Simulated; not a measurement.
# What r²SCAN and CCSD(T) cost for C5H7BGeO

C5H7BGeO (SMILES O=CC1=CC=C[B]1[GeH3]) has 15 atoms, and is taken here as neutral and with spin multiplicity 1. A run at the CCSD(T)/def2-SVP level (165 basis functions) needed 3.3 min, on 2 threads of an Arm Neoverse V1.

Neighbour distances include: B–Ge 2.05 Å, C–O 1.22 Å, C–C 1.36 to 1.50 Å, B–C 1.58 to 1.59 Å. Single points, computed with an electronic-structure code. Each run used 2 threads of an Arm Neoverse V1.
- MP2 (def2-TZVPP, 363 functions; 16 frozen orbitals): 52 s; energy −2369.72302 hartree, correlation energy −1.35444 hartree
- CCSD(T) (def2-SVP, 165 functions; 16 frozen orbitals): 3.3 min; energy −2369.00792 hartree, correlation energy −1.22977 hartree

No cost ratio is given, since the runs differ in settings.

Another geometry was used too. Neighbour distances include: B–Ge 2.00 Å, C–O 1.21 Å, C–C 1.35 to 1.46 Å, B–C 1.55 to 1.57 Å. Single point, computed with an electronic-structure code. Settings: def2-SVP (165 functions); no search from other starts. r²SCAN-D4 took 7.2 s on 2 threads of an Arm Neoverse V1. Result: energy −2371.08333 hartree, HOMO–LUMO gap 1.75 eV.

The CCSD(T)/def2-SVP run was launched with `dft run input.yaml --threads 2 --pin off --max-ram 5220MiB --events-out events.jsonl --progress --plain --runs-dir runs`.

Times are wall-clock times, each measured once on a host shared with other jobs, which makes it rough. The program was a development build of December 2026, and later builds may differ in speed. Unless noted, its times include a search for a lower state from other starts. Results belong to these settings; their convergence is not shown here.
